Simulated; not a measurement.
# What PBE and PBE0 cost for Sn4Ge2H12

Sn4Ge2H12 has 18 atoms, and is taken here as neutral and with spin multiplicity 3, which need not be its ground state. A run at the PBE0-D4/def2-TZVP level (368 basis functions) finished in 60 s, on 4 threads of an Intel Xeon Platinum 8488C (Sapphire Rapids). Every run below took under five minutes.

Neighbour distances include: Sn–Sn 2.81 Å, Sn–Ge 2.63 Å, Ge–Ge 2.45 Å, Sn–H 1.73 to 1.74 Å. Single points, computed with an electronic-structure code. Settings: def2-TZVP (368 functions); unrestricted; no search from other starts; core potential. Hardware for each run: 4 threads of an Intel Xeon Platinum 8488C (Sapphire Rapids).

| Method | Energy (hartree) | Wall time | Notes |
| --- | --- | --- | --- |
| PBE-D4 | −5017.67992 | 18 s | started from an earlier run |
| PBE0-D4 | −5017.82919 | 60 s |  |

No cost ratio is given, since the runs differ in settings.

The PBE0-D4 run was launched with `dft run in.yaml --threads 4 --pin off --events-out ev --progress --plain --max-ram 6963MiB`.

Each time is the wall time of a single run on a shared host, where other jobs can slow it. The program was a development build of December 2026, and later builds may differ in speed. Results belong to these settings; their convergence is not shown here.
